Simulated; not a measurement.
# The cost of calculations on C4H8FNSi

C4H8FNSi (SMILES C[SiH](F)CCC#N) has 15 atoms, and is taken here as neutral and with spin multiplicity 3, which need not be its ground state. A run at the PBE0/def2-SVPD level (211 basis functions) needed 32 s, on 4 threads of an Arm Neoverse V1. Every run below took under a minute.

Neighbour distances include: Si–F 1.63 Å, Si–C 1.86 to 1.89 Å, C–N 1.16 Å, C–C 1.46 to 1.53 Å. Single point, computed with an electronic-structure code. Settings: def2-SVPD (211 functions); unrestricted. PBE0 took 32 s on 4 threads of an Arm Neoverse V1. Result: energy −600.37494 hartree.

Another geometry was used too. Neighbour distances include: Si–F 1.62 Å, Si–C 1.89 to 1.91 Å, C–N 1.14 Å, C–C 1.44 to 1.53 Å. Single point, computed with an electronic-structure code. Settings: def2-SVP (142 functions); unrestricted; no search from other starts. r²SCAN-D4 took 6.6 s on 4 threads of an Arm Neoverse V1. Result: energy −600.62094 hartree.

The PBE0/def2-SVPD run was launched with `dft run input.yaml --threads 4 --pin off --max-ram 7830MiB --events-out events.jsonl --progress --plain --runs-dir runs`.

Times are wall-clock times, each measured once on a shared host, where other jobs can slow it. The times of the program are those of a development build of December 2026. Unless noted, its times include a search for a lower state from other starts. The results hold for the settings shown, and need not be converged.
